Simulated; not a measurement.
How long does CCSD(T) take for Li7?

Li7 has 7 atoms, and is taken here as neutral and with spin multiplicity 2. A run at the CCSD(T)/def2-TZVPD level (119 basis functions) finished in 27 s, on 4 threads of an Arm Neoverse V1, building on an earlier run.

Neighbour distances: Li–Li 2.87 to 3.04 Å. Single points, computed with an electronic-structure code. Settings: unrestricted; no search from other starts. Hardware for each run: 4 threads of an Arm Neoverse V1.

Method     Basis                       Energy (hartree)  Correlation energy (hartree)  Wall time  Notes
PBE        def2-TZVP (98 functions)    −52.46492         –                             1.4 s      started from an earlier run
r²SCAN     def2-TZVP (98 functions)    −52.57967         –                             6.5 s      started from an earlier run
HF         6-31G (63 functions)        −52.10160         –                             0.60 s
CAM-B3LYP  def2-TZVP (98 functions)    −52.50058         –                             3.3 s      started from an earlier run
LC-ωPBE    def2-TZVP (98 functions)    −52.50741         –                             5.5 s      started from an earlier run
ωB97M-V    def2-TZVP (98 functions)    −52.52876         –                             8.0 s      started from an earlier run
PBE-QIDH   def2-TZVP (98 functions)    −52.49778         –                             3.0 s      no frozen orbitals; started from an earlier run
MP2        def2-TZVP (98 functions)    −52.39584         −0.28506                      0.80 s     no frozen orbitals; started from an earlier run
RPA@PBE    def2-TZVP (98 functions)    −52.74520         −0.65604                      2.2 s      no frozen orbitals; started from an earlier run
CCSD(T)    def2-TZVPD (119 functions)  −52.47392         −0.36220                      27 s       no frozen orbitals; started from an earlier run

No ratio to PBE/def2-TZVP is drawn for the higher levels, because of different settings or a start from an earlier run. ⟨S²⟩ of the unrestricted determinant reaches 1.55, against 0.75 for a pure spin state. The T1 diagnostic reaches 0.080, so coupled cluster is less dependable here than usual.

The CCSD(T)/def2-TZVPD run was launched with:
    dft run in.yaml --threads 4 --pin off --events-out ev --progress --plain --max-ram 3916MiB

Times are wall-clock times, each measured once on a host shared with other jobs, which makes it rough. The program was a development build of December 2026, and later builds may differ in speed. The results hold for the settings shown, and need not be converged.
